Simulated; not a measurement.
# How long does CCSD(T) take for CH2BBrO?

CH2BBrO (SMILES BrC1BO1) has 6 atoms, and is taken here as neutral and with spin multiplicity 1. A run at the CCSD(T)/def2-TZVPP level (169 basis functions) finished in 1.7 min, on 2 threads of an Arm Neoverse N1. Every run below took under five minutes.

Neighbour distances include: C–Br 1.92 Å, C–O 1.47 Å, B–O 1.34 Å, B–C 1.50 Å. Single points, run with an electronic-structure code. Each one ran with 2 threads of an Arm Neoverse N1.

| Method | Basis | Energy (hartree) | Correlation energy (hartree) | HOMO–LUMO gap (eV) | Dipole (D) | Wall time | Notes |
| --- | --- | --- | --- | --- | --- | --- | --- |
| LDA | def2-TZVPP (169 functions) | −2708.84373 | – | 4.22 | – | 1.8 s |  |
| revPBE-D4 | def2-TZVPP (169 functions) | −2713.32902 | – | 4.40 | – | 3.0 s |  |
| B97M-V | def2-TZVPP (169 functions) | −2713.10182 | – | 5.01 | – | 17 s |  |
| r²SCAN-D4 | def2-TZVPP (169 functions) | −2713.48455 | – | 4.92 | 1.77 | 8.0 s | also forces |
| HSE06-D4 | def2-TZVPP (169 functions) | −2713.11516 | – | 5.84 | – | 4.9 s |  |
| LC-ωPBE | def2-TZVPP (169 functions) | −2713.12392 | – | 11.73 | – | 4.2 s |  |
| PBE0-D4 | def2-TZVPP (169 functions) | −2713.11805 | – | 6.63 | – | 4.5 s |  |
| PBE-QIDH | def2-TZVPP (169 functions) | −2712.78165 | – | – | – | 8.5 s | 12 frozen orbitals |
| MP2 | def2-QZVPP (320 functions) | −2712.20229 | −1.11973 | – | – | 25 s | 12 frozen orbitals |
| RPA@PBE | def2-TZVPP (169 functions) | −2712.16354 | −1.18480 | – | – | 7.5 s | 12 frozen orbitals |
| CCSD(T) | def2-TZVPP (169 functions) | −2711.84113 | −0.81442 | – | – | 1.7 min | 12 frozen orbitals |

With matching settings and hardware, PBE-QIDH/def2-TZVPP took about 4.9 times as long as LDA/def2-TZVPP, RPA@PBE/def2-TZVPP about 4.3 times and CCSD(T)/def2-TZVPP about 59 times. No ratio to LDA/def2-TZVPP is drawn for r²SCAN-D4/def2-TZVPP or MP2/def2-QZVPP, since the runs differ in settings.

The CCSD(T)/def2-TZVPP run was launched with `dft run in.yaml --threads 2 --pin off --events-out ev --progress --plain --max-ram 4352MiB`.

Each time is the wall time of a single run on a host shared with other jobs, which makes it rough. The times of the program are those of a development build of December 2026. Unless noted, its times include a search for a lower state from other starts. Results belong to these settings; their convergence is not shown here.
